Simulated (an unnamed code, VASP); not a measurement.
# How long does HSE06 take for Cs8Sn7I24?

The system is a supercell of composition Cs8Sn7I24 with a charge of −2 per cell. A run at the HSE06 level (39 atoms, 1×1×1 shifted k mesh) took 25 s in the unnamed code, on one NVIDIA GB200 GPU and 8 threads of an Arm Neoverse V2.

Cell: 39 atoms, edges of 12.314 Å, angles of 90°, 47.88 Å³ per atom. Single point with forces, populations and analysis of states, computed with the unnamed code. Settings: plane waves to 420 eV with PAW; a 1×1×1 shifted k mesh; no spin polarisation; symmetry off. HSE06 took 25 s on one NVIDIA GB200 GPU and 8 threads of an Arm Neoverse V2. Result: gap 2.87 eV, largest force 0.069 eV/Å.

The cell is the same as above. Single point with forces, stress and fields on a grid, run with VASP 6.6.1. Settings: plane waves to 400 eV with PAW (Cs_sv, I, Sn_d); a 1×1×1 shifted k mesh; no spin polarisation; symmetry off; PBEsol with 1 MPI rank on an Intel Xeon Platinum 8259CL (Cascade Lake). Result: largest force 0.018 eV/Å.

The HSE06 run was launched with `dft run in.yaml --threads 8 --pin off --max-ram 118750MiB --runs-dir r --events-out ev --progress --plain --backend cuda --devices 0, --max-vram 170GiB`.

Each time is the wall time of a single run on a host shared with other jobs, which makes it rough. Other jobs may have used the GPU too. The unnamed code was a development build of December 2026, and later builds may differ in speed. Gaps lie between the cell's highest filled and lowest empty level on the k mesh. The results hold for the settings shown, and need not be converged.
